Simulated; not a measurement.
# CH7N4 at 3 levels of theory: results, times and hardware

CH7N4 (SMILES [NH]NC(N)N) has 12 atoms, and is taken here as neutral and with spin multiplicity 2. A run at the CCSD(T)/def2-SVP level (105 basis functions) finished in 27 s, on 2 threads of an Intel Xeon Platinum 8488C (Sapphire Rapids).

Neighbour distances: N–N 1.33 Å, C–N 1.44 to 1.47 Å, N–H 1.02 Å, C–H 1.10 Å. Single points, run with an electronic-structure code. Settings: unrestricted. Hardware for each run: 2 threads of an Intel Xeon Platinum 8488C (Sapphire Rapids).
- MP2 (def2-TZVPP, 253 functions; 5 frozen orbitals): 7.5 s; energy −260.77374 hartree, correlation energy −0.99328 hartree
- CCSD(T) (def2-SVP, 105 functions; 5 frozen orbitals): 27 s; energy −260.34620 hartree, correlation energy −0.86979 hartree

No ratio is drawn from the two times, since the runs differ in settings.

Another geometry was used too. Neighbour distances: N–N 1.33 Å, C–N 1.42 to 1.49 Å, N–H 1.01 to 1.02 Å, C–H 1.10 Å. Single point, run with an electronic-structure code. Settings: def2-SVP (105 functions); unrestricted; no search from other starts. r²SCAN-D4 took 2.2 s on 2 threads of an Intel Xeon Platinum 8488C (Sapphire Rapids). Result: energy −260.90296 hartree.

The CCSD(T)/def2-SVP run was launched with `dft run input.yaml --threads 2 --pin off --max-ram 4350MiB --events-out events.jsonl --progress --plain --runs-dir runs`.

Times are wall-clock times, each measured once on a shared host, where other jobs can slow it. The program was a development build of December 2026, and later builds may differ in speed. Unless noted, its times include a search for a lower state from other starts. Results belong to these settings; their convergence is not shown here.
